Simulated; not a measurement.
# The cost of calculations on UThS2

The system is a crystal of composition UThS2. A run at the r²SCAN level (4 atoms, 6×6×6 k mesh) needed 12 s, on 4 threads of an AMD EPYC 7R43 (Zen 3). Every run below took under a minute.

Cell: 4 atoms, space group R-3m, edges of 7.110 Å, angles of 31.7°, 22.00 Å³ per atom. Single points with forces, stress, DOS, populations and fields on a grid, run with an electronic-structure code. Settings: a 6×6×6 k mesh; no spin polarisation. Each run used 4 threads of an AMD EPYC 7R43 (Zen 3).
- PBE (plane waves to 420 eV with PAW): 2.4 s; no gap, pressure −2.1 GPa, largest force 0.258 eV/Å
- r²SCAN (plane waves to 500 eV with PAW): 12 s; no gap, pressure −1.6 GPa, largest force 0.371 eV/Å

No ratio is drawn from the two times, since the runs differ in settings.

The r²SCAN run was launched with `dft run input.yaml --threads 4 --pin off --max-ram 8192MiB --backend cpu --events-out ev --progress --plain --runs-dir out`.

Times are wall-clock times, each measured once on a host shared with other jobs, which makes it rough. The times of the program are those of a development build of December 2026. Results belong to these settings; their convergence is not shown here.
